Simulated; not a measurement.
The cost of calculations on GaH2OF

GaH2OF has 5 atoms, and is taken here with a charge of −1 and with spin multiplicity 2. A run at the MP2/def2-TZVPP level (138 basis functions) took 1.4 s, on 1 thread of an AMD EPYC 9R45 (Zen 5). Every run below took under ten seconds.

Neighbour distances: Ga–F 1.83 Å, Ga–O 1.87 Å, Ga–H 1.64 Å, O–H 0.96 Å. Single points, computed with an electronic-structure code. Settings: def2-TZVPP (138 functions); unrestricted. Each run used 1 thread of an AMD EPYC 9R45 (Zen 5).

Method  Energy (hartree)  Correlation energy (hartree)  Wall time  Notes
PBE     −2100.82108       –                             1.3 s
r²SCAN  −2101.20394       –                             2.8 s
HF      −2098.86673       –                             1.0 s
B3LYP   −2101.34425       –                             1.8 s
MP2     −2099.59841       −0.73165                      1.4 s      11 frozen orbitals

No ratio to PBE is drawn for r²SCAN, B3LYP or MP2, because of searches for a lower state.

The MP2 run was launched with:
    dft run input.yaml --threads 1 --pin off --max-ram 3480MiB --events-out events.jsonl --progress --plain --runs-dir runs

Times are wall-clock times, each measured once on a host shared with other jobs, which makes it rough. The program was a development build of December 2026, and later builds may differ in speed. Unless noted, its times include a search for a lower state from other starts. The results hold for the settings shown, and need not be converged.
